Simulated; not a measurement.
C4H10Zn at 8 levels of theory: results, times and hardware

C4H10Zn has 15 atoms, and is taken here as neutral and with spin multiplicity 1. A run at the CCSD(T)/def2-SVP level (137 basis functions) needed 16 s, on 4 threads of an AMD EPYC 7B13 (Zen 3), building on an earlier run.

Neighbour distances: Zn–C 1.95 to 1.97 Å, C–C 1.54 Å, C–H 1.11 to 1.12 Å. Single points, computed with an electronic-structure code. Settings: no search from other starts; started from an earlier run. Hardware for each run: 4 threads of an AMD EPYC 7B13 (Zen 3).

Method     Basis                      Energy (hartree)  Correlation energy (hartree)  HOMO–LUMO gap (eV)  Dipole (D)  Wall time  Notes
PBE-D4     def2-TZVP (232 functions)  −1937.39307       –                             4.71                0.15        2.4 s      also forces
revPBE-D4  def2-TZVP (232 functions)  −1937.74523       –                             4.75                –           2.0 s
r²SCAN-D4  def2-TZVP (232 functions)  −1937.76552       –                             5.23                –           3.9 s
LC-ωPBE    def2-TZVP (232 functions)  −1937.55700       –                             10.99               –           2.8 s
PBE0-D4    def2-TZVP (232 functions)  −1937.43867       –                             6.51                –           3.8 s
ωB97X-V    def2-TZVP (232 functions)  −1937.66656       –                             10.44               –           8.0 s
MP2        def2-TZVP (232 functions)  −1936.24538       −1.12732                      –                   –           3.2 s      13 frozen orbitals
CCSD(T)    def2-SVP (137 functions)   −1935.67845       −0.96756                      –                   –           16 s       13 frozen orbitals

No ratio to PBE-D4/def2-TZVP is drawn for the higher levels, since the runs differ in settings.

The CCSD(T)/def2-SVP run was launched with:
    dft run in.yaml --threads 4 --pin off --events-out ev --progress --plain --max-ram 4787MiB

Times are wall-clock times, each measured once on a host shared with other jobs, which makes it rough. The program was a development build of December 2026, and later builds may differ in speed. Results belong to these settings; their convergence is not shown here.
